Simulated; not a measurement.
# Timings for C2H8N2Zn: MP2 and CCSD(T)

C2H8N2Zn has 13 atoms, and is taken here as neutral and with spin multiplicity 1. A run at the CCSD(T)/def2-SVP level (127 basis functions) took 35 s, on 2 threads of an Arm Neoverse V2. Every run below took under a minute.

Neighbour distances include: Zn–N 1.82 Å, Zn–C 1.93 Å, N–N 1.40 Å, C–N 1.42 Å. Single points, computed with an electronic-structure code. Hardware for each run: 2 threads of an Arm Neoverse V2.

| Method | Basis | Energy (hartree) | Correlation energy (hartree) | Wall time | Notes |
| --- | --- | --- | --- | --- | --- |
| MP2 | def2-TZVPP (300 functions) | −1968.74302 | −1.63310 | 9.0 s | 9 frozen orbitals |
| CCSD(T) | def2-SVP (127 functions) | −1967.71563 | −1.06480 | 35 s | 9 frozen orbitals |

No cost ratio is given, since the runs differ in settings.

The CCSD(T)/def2-SVP run was launched with `dft run input.yaml --threads 2 --pin off --max-ram 6090MiB --events-out events.jsonl --progress --plain --runs-dir runs`.

Each time is the wall time of a single run on a host shared with other jobs, which makes it rough. The times of the program are those of a development build of December 2026. Unless noted, its times include a search for a lower state from other starts. Results belong to these settings; their convergence is not shown here.
